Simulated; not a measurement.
# CH5BiO at 11 levels of theory: results, times and hardware

CH5BiO has 8 atoms, and is taken here as neutral and with spin multiplicity 1. A run at the CCSD(T)/def2-TZVPP level (182 basis functions) took 54 s, on 4 threads of an Arm Neoverse V1, building on an earlier run. Every run below took under a minute.

Neighbour distances: Bi–O 2.09 Å, C–O 1.41 Å, Bi–H 1.80 Å, C–H 1.09 to 1.10 Å. Single points, computed with an electronic-structure code. Settings: no search from other starts; core potential. Each run used 4 threads of an Arm Neoverse V1.

| Method | Basis | Energy (hartree) | Correlation energy (hartree) | HOMO–LUMO gap (eV) | Wall time | Notes |
| --- | --- | --- | --- | --- | --- | --- |
| PBE-D4 | def2-TZVP (142 functions) | −330.88054 | – | 3.78 | 1.0 s | started from an earlier run |
| revPBE-D4 | def2-TZVP (142 functions) | −331.04513 | – | 3.83 | 1.0 s | started from an earlier run |
| B97M-V | def2-TZVP (142 functions) | −330.96214 | – | 4.35 | 4.9 s | started from an earlier run |
| r²SCAN-D4 | def2-TZVP (142 functions) | −331.02308 | – | 4.35 | 2.1 s | started from an earlier run |
| HSE06-D4 | def2-TZVP (142 functions) | −330.84892 | – | 5.32 | 1.4 s | started from an earlier run |
| PBE0-D4 | def2-TZVP (142 functions) | −330.85633 | – | 6.09 | 1.4 s | started from an earlier run |
| ωB97M-V | def2-TZVP (142 functions) | −330.85574 | – | 10.03 | 4.5 s | started from an earlier run |
| B2PLYP | def2-SVP (79 functions) | −330.38517 | – | – | 2.5 s | 6 frozen orbitals; also forces |
| MP2 | def2-TZVP (142 functions) | −330.04955 | −0.85040 | – | 1.1 s | 6 frozen orbitals; started from an earlier run |
| RPA@PBE | def2-TZVP (142 functions) | −330.39171 | −1.24092 | – | 2.4 s | 6 frozen orbitals; started from an earlier run |
| CCSD(T) | def2-TZVPP (182 functions) | −330.09076 | −0.89012 | – | 54 s | 6 frozen orbitals; started from an earlier run |

No ratio to PBE-D4/def2-TZVP is drawn for the higher levels, because of different settings or a start from an earlier run.

The CCSD(T)/def2-TZVPP run was launched with `dft run in.yaml --threads 4 --pin off --events-out ev --progress --plain --max-ram 3916MiB`.

Times are wall-clock times, each measured once on a host shared with other jobs, which makes it rough. The program was a development build of December 2026, and later builds may differ in speed. Results belong to these settings; their convergence is not shown here.
